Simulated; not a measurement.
# Timings for CH9NSSi: HF and B3LYP

CH9NSSi has 13 atoms, and is taken here as neutral and with spin multiplicity 1. A geometry optimisation at the B3LYP-D4/def2-SVP level (109 basis functions) took 15 s, on 2 threads of an Intel Xeon 6975P-C (Granite Rapids). Every run below took under five minutes.

Neighbour distances at the start include: Si–S 2.17 Å, Si–N 1.73 Å, S–H 1.35 Å, Si–H 1.48 Å. No bond of normal length joins SiNH5S and CH4, which come within 2.40 Å. Geometry optimisation, computed with an electronic-structure code. Settings: def2-SVP (109 functions). B3LYP-D4 took 15 s on 2 threads of an Intel Xeon 6975P-C (Granite Rapids). Result: energy −785.77316 hartree, dipole 2.24 D.

Neighbour distances at the start include: Si–S 2.17 Å, Si–N 1.72 Å, S–H 1.34 Å, Si–H 1.47 Å. No bond of normal length joins SiNH5S and CH4, which come within 2.50 Å. Geometry optimisation, computed with an electronic-structure code. Settings: def2-SVP (109 functions); unrestricted. HF took 71 s on 2 threads of an Intel Xeon at 2.7 GHz. Result: energy −783.78995 hartree, dipole 2.52 D.

The B3LYP-D4 run was launched with `dft run input.yaml --threads 2 --pin off --max-ram 3072MiB --backend cpu --events-out ev --progress --plain --runs-dir out`.

Each time is the wall time of a single run on a shared host, where other jobs can slow it. The program was a development build of December 2026, and later builds may differ in speed. Unless noted, its times include a search for a lower state from other starts. The results hold for the settings shown, and need not be converged.
